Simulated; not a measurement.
C3H9FSSi2: results and run times by method

C3H9FSSi2 (SMILES F[SiH2][SiH2]SC1CC1) has 16 atoms, and is taken here as neutral and with spin multiplicity 1. A run at the r²SCAN-D4/def2-SVP level (155 basis functions) needed 2.1 s, on 4 threads of an Arm Neoverse V1. Every run below took under ten seconds.

Neighbour distances include: Si–S 2.15 Å, Si–Si 2.29 Å, Si–F 1.62 Å, C–S 1.80 Å. Single points, computed with an electronic-structure code. Each run used 4 threads of an Arm Neoverse V1.

Method     Basis                     Energy (hartree)  Wall time  Notes
r²SCAN-D4  def2-SVP (155 functions)  −1196.12034       2.1 s      no search from other starts
HF         STO-3G (56 functions)     −1179.89562       0.24 s

No cost ratio is given, since the runs differ in settings.

The r²SCAN-D4/def2-SVP run was launched with:
    dft run input.yaml --threads 4 --pin off --max-ram 7830MiB --events-out events.jsonl --progress --plain --runs-dir runs

Times are wall-clock times, each measured once on a host shared with other jobs, which makes it rough. The program was a development build of December 2026, and later builds may differ in speed. Unless noted, its times include a search for a lower state from other starts. The results hold for the settings shown, and need not be converged.
